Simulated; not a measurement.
# What HF and r²SCAN cost for C4H5B

C4H5B has 10 atoms, and is taken here as neutral and with spin multiplicity 1. A run at the r²SCAN-D4/def2-SVP level (95 basis functions) finished in 2.4 s, on 2 threads of an Intel Xeon at 2.5 GHz (Skylake/Cascade Lake). Every run below took under ten seconds.

Neighbour distances: C–C 1.45 Å, B–C 1.65 to 1.66 Å, C–H 1.07 Å, B–H 1.15 Å. Single points, run with an electronic-structure code. Each run used 2 threads of an Intel Xeon at 2.5 GHz (Skylake/Cascade Lake).
- r²SCAN-D4 (def2-SVP, 95 functions; no search from other starts): 2.4 s; energy −179.94793 hartree
- HF (STO-3G, 30 functions): 0.41 s; energy −176.76835 hartree

No cost ratio is given, since the runs differ in settings.

The r²SCAN-D4/def2-SVP run was launched with `dft run input.yaml --threads 2 --pin off --max-ram 4350MiB --events-out events.jsonl --progress --plain --runs-dir runs`.

Each time is the wall time of a single run on a host shared with other jobs, which makes it rough. The program was a development build of December 2026, and later builds may differ in speed. Unless noted, its times include a search for a lower state from other starts. The results hold for the settings shown, and need not be converged.
